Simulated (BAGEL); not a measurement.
# The cost of calculations on C2H7N2

C2H7N2 (SMILES N=CC[NH3+]) has 11 atoms, and is taken here with a charge of +1 and with spin multiplicity 1. A run at the B3LYP/def2-SVP level (91 basis functions) took 20 s in BAGEL, on 1 thread of an Intel Xeon at 2.5 GHz (Skylake/Cascade Lake).

Neighbour distances: C–N 1.26 to 1.48 Å, C–C 1.51 Å, N–H 1.01 to 1.13 Å, C–H 1.08 to 1.09 Å. Single points, computed with BAGEL 1.2.2. Settings: def2-SVP (91 functions); density fitting with qzvpp-jkfit. Hardware for each run: 1 thread of an Intel Xeon at 2.5 GHz (Skylake/Cascade Lake).
- HF: 2.5 s; energy −188.32529 hartree, HOMO–LUMO gap 16.47 eV
- B3LYP: 20 s; energy −189.53007 hartree, HOMO–LUMO gap 7.74 eV
- PBE0: 21 s; energy −189.30953 hartree, HOMO–LUMO gap 8.26 eV

No ratio to HF is drawn for B3LYP or PBE0, because of a very short run.

The B3LYP run was launched with `BAGEL_NUM_THREADS=1 BAGEL dft.json > dft.out`.

Times are wall-clock times, each measured once on a shared host, where other jobs can slow it. The results hold for the settings shown, and need not be converged.
